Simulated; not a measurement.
# How long does CCSD(T) take for Al2B5?

Al2B5 has 7 atoms, and is taken here with a charge of +1 and with spin multiplicity 1. A run at the CCSD(T)/def2-TZVPP level (239 basis functions) took 65 s, on 4 threads of an Arm Neoverse V1, building on an earlier run. Every run below took under five minutes.

Neighbour distances: Al–Al 2.99 Å, Al–B 2.09 to 2.38 Å, B–B 1.57 to 1.71 Å. Single points, run with an electronic-structure code. Settings: no search from other starts. Each run used 4 threads of an Arm Neoverse V1.

| Method | Basis | Energy (hartree) | Correlation energy (hartree) | HOMO–LUMO gap (eV) | Wall time | Notes |
| --- | --- | --- | --- | --- | --- | --- |
| PBE-D4 | def2-TZVP (229 functions) | −608.24530 | – | 0.70 | 2.6 s | started from an earlier run |
| LC-ωPBE | def2-TZVP (229 functions) | −608.32250 | – | 5.49 | 3.7 s | started from an earlier run |
| PBE0-D4 | def2-TZVP (229 functions) | −608.29024 | – | 1.93 | 3.8 s |  |
| CCSD(T) | def2-TZVPP (239 functions) | −607.45681 | −0.70362 | – | 65 s | 15 frozen orbitals; started from an earlier run |

No ratio to PBE-D4/def2-TZVP is drawn for LC-ωPBE/def2-TZVP, PBE0-D4/def2-TZVP or CCSD(T)/def2-TZVPP, because of different settings or a start from an earlier run.

The CCSD(T)/def2-TZVPP run was launched with `dft run in.yaml --threads 4 --pin off --events-out ev --progress --plain --max-ram 4787MiB`.

Each time is the wall time of a single run on a shared host, where other jobs can slow it. The program was a development build of December 2026, and later builds may differ in speed. The results hold for the settings shown, and need not be converged.
